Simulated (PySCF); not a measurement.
# How long does B3LYP take for C8H7N?

C8H7N (SMILES C#CCc1ccncc1) has 16 atoms, and is taken here as neutral and with spin multiplicity 1. An NMR calculation at the B3LYP/pcSseg-1 level (188 basis functions) took 20 s in PySCF, on 1 thread of an Arm Neoverse V2. Every run below took under a minute.

Neighbour distances: C–N 1.32 Å, C–C 1.20 to 1.51 Å, C–H 1.05 to 1.09 Å. NMR calculations, computed with PySCF 2.14.0 (with in-house routines). Settings: pcSseg-1 (188 functions); density fitting. Each run used 1 thread of an Arm Neoverse V2.
- B3LYP: 20 s; mean C shielding 67.1 ppm, mean H shielding 26.03 ppm, HOMO–LUMO gap 6.09 eV
- PBE0 (also field gradients): 20 s; mean C shielding 72.2 ppm, mean H shielding 25.82 ppm, HOMO–LUMO gap 6.54 eV

No cost ratio is given, since the runs differ in settings.

Times are wall-clock times, each measured once on a host shared with other jobs, which makes it rough. The results hold for the settings shown, and need not be converged.
